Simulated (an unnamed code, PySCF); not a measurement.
# The cost of calculations on BSiH4O4Cl3

BSiH4O4Cl3 has 13 atoms, and is taken here as neutral and with spin multiplicity 1.

Neighbour distances: B–Cl 1.81 to 1.84 Å, Si–O 1.61 to 1.76 Å, B–O 1.56 Å, O–H 0.96 to 0.97 Å. Single points, computed with the unnamed code. Settings: def2-TZVPP.

| Method | Energy (hartree) | Dipole (D) | Wall time | Hardware | Notes |
| --- | --- | --- | --- | --- | --- |
| LDA | −1990.79300 | 4.01 | 5.5 s | 8 threads, Intel Xeon at 2.5 GHz (Skylake/Cascade Lake) | also forces |
| PBE-D4 | −1997.75271 | 4.07 | 6.8 s | 8 threads, Intel Xeon at 2.5 GHz (Skylake/Cascade Lake) | also forces |
| B97M-V | −1998.30039 | 4.18 | 18 s | 8 threads, Intel Xeon at 2.5 GHz (Skylake/Cascade Lake) | also forces |
| r²SCAN-D4 | −1998.54380 | 4.20 | 12 s | 8 threads, Intel Xeon at 2.5 GHz (Skylake/Cascade Lake) | also forces |
| B3LYP-D4 | −1998.89590 | 4.12 | 18 s | 8 threads, Intel Xeon at 2.5 GHz (Skylake/Cascade Lake) | also forces |
| PBE0-D4 | −1997.89546 | 4.17 | 20 s | 8 threads, Intel Xeon at 2.5 GHz (Skylake/Cascade Lake) | also forces |
| ωB97M-V | −1998.64389 | 4.18 | 36 s | 8 threads, Intel Xeon at 2.5 GHz (Skylake/Cascade Lake) | also forces |
| B2PLYP | −1998.08971 | – | 24 s | 8 threads, Intel Xeon at 2.5 GHz (Skylake/Cascade Lake) |  |
| MP2 | −1996.21217 | – | 19 s | 8 threads, Intel Xeon at 2.5 GHz (Skylake/Cascade Lake) |  |
| CCSD(T) | −1996.33549 | – | 12 s | 1 × NVIDIA H100 + 2 threads, AMD EPYC 7R13 (Zen 3) |  |

With matching settings and hardware, r²SCAN-D4 took about 1.8 times as long as PBE-D4, and ωB97M-V about 5.3 times. No ratio to PBE-D4 is drawn for B2PLYP, MP2 or CCSD(T), since the runs differ in hardware or settings.

Neighbour distances: B–Cl 1.81 to 1.84 Å, Si–O 1.61 to 1.76 Å, B–O 1.56 Å, O–H 0.96 to 0.97 Å. Single points, run with PySCF 2.14.0. Settings: density fitting. Each run used 4 threads of an Intel Xeon 6975P-C (Granite Rapids).

| Method | Basis | Energy (hartree) | Correlation energy (hartree) | HOMO–LUMO gap (eV) | Dipole (D) | Notes |
| --- | --- | --- | --- | --- | --- | --- |
| PBE-D4 | def2-TZVPP (379 functions) | −1997.75287 | – | 5.80 | 4.07 |  |
| r²SCAN-D4 | def2-TZVPP (379 functions) | −1998.54409 | – | 6.73 | 4.20 |  |
| ωB97M-V | def2-TZVPP (379 functions) | −1998.64398 | – | 11.89 | 4.17 |  |
| B2PLYP | def2-TZVPP (379 functions) | −1998.08958 | – | – | – | 25 frozen orbitals |
| MP2 | def2-TZVPP (379 functions) | −1996.21162 | −1.75647 | – | – | 25 frozen orbitals |
| CCSD(T) | def2-SVP (162 functions) | −1994.87792 | −1.41753 | – | – | 25 frozen orbitals |

The CCSD(T)/def2-SVP run was launched with `python input.py`.

Each time is the wall time of a single run on a shared host, where other jobs can slow it. Other jobs may have used the GPU too. The times of the unnamed code are those of a development build of December 2026. Unless noted, its times include a search for a lower state from other starts. The results hold for the settings shown, and need not be converged.
